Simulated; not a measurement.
# Si49C47 at 2 levels of theory: results, times and hardware

The system is a supercell of composition Si49C47 with a charge of −2 per cell. A run at the HSE06 level (96 atoms, 1×1×1 shifted k mesh) needed 15 s, on one NVIDIA GB200 GPU and 8 threads of an Arm Neoverse V2.

Cell: 96 atoms, edges of 9.234, 10.663 and 10.076 Å, angles of 90°, 10.33 Å³ per atom. Single point with forces, populations and analysis of states, computed with an electronic-structure code. Settings: plane waves to 420 eV with PAW; a 1×1×1 shifted k mesh; no spin polarisation; symmetry off. HSE06 took 15 s on one NVIDIA GB200 GPU and 8 threads of an Arm Neoverse V2. Result: largest force 0.133 eV/Å.

At one k point in this cell, the results of HSE06 may be off.

Starting cell: 96 atoms, edges of 9.234, 10.663 and 10.076 Å, angles of 90°, 10.33 Å³ per atom. Its atoms' positions may differ from those above. Relaxation of the atoms, run with an electronic-structure code. Further output: populations. Settings: plane waves to 420 eV with PAW; a 1×1×1 shifted k mesh; no spin polarisation; symmetry off. PBEsol took 3.6 s on one NVIDIA GB200 GPU and 8 threads of an Arm Neoverse V2. Result: gap 0.11 eV.

The HSE06 run was launched with `dft run in.yaml --threads 8 --pin off --max-ram 118750MiB --runs-dir r --events-out ev --progress --plain --backend cuda --devices 0, --max-vram 170GiB`.

Each time is the wall time of a single run on a host shared with other jobs, which makes it rough. Other jobs may have used the GPU too. The program was a development build of December 2026, and later builds may differ in speed. Gaps lie between the cell's highest filled and lowest empty level on the k mesh. Results belong to these settings; their convergence is not shown here.
